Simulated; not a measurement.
The cost of calculations on C3H2FN3O2

C3H2FN3O2 (SMILES O=C(O)c1nc(F)n[nH]1) has 11 atoms, and is taken here as neutral and with spin multiplicity 1. A run at the CCSD(T)/def2-SVP level (136 basis functions) finished in 98 s, on 2 threads of an Intel Xeon at 2.5 GHz (Skylake/Cascade Lake).

Neighbour distances include: C–F 1.30 Å, C–O 1.20 to 1.34 Å, N–N 1.33 Å, C–N 1.32 to 1.35 Å. Single points, run with an electronic-structure code. Each run used 2 threads of an Intel Xeon at 2.5 GHz (Skylake/Cascade Lake).

Method   Basis                       Energy (hartree)  Correlation energy (hartree)  Wall time  Notes
MP2      def2-TZVPP (307 functions)  −529.24601        −1.75902                      31 s       9 frozen orbitals
CCSD(T)  def2-SVP (136 functions)    −528.32893        −1.47103                      98 s       9 frozen orbitals

No ratio is drawn from the two times, since the runs differ in settings.

Another geometry was used too. Neighbour distances include: C–F 1.31 Å, C–O 1.20 to 1.35 Å, N–N 1.33 Å, C–N 1.32 to 1.35 Å. Single point, run with an electronic-structure code. Settings: def2-SVP (136 functions); no search from other starts. r²SCAN-D4 took 5.4 s on 2 threads of an Intel Xeon at 2.5 GHz (Skylake/Cascade Lake). Result: energy −529.41267 hartree, HOMO–LUMO gap 4.51 eV.

The CCSD(T)/def2-SVP run was launched with:
    dft run input.yaml --threads 2 --pin off --max-ram 5220MiB --events-out events.jsonl --progress --plain --runs-dir runs

Each time is the wall time of a single run on a shared host, where other jobs can slow it. The times of the program are those of a development build of December 2026. Unless noted, its times include a search for a lower state from other starts. The results hold for the settings shown, and need not be converged.
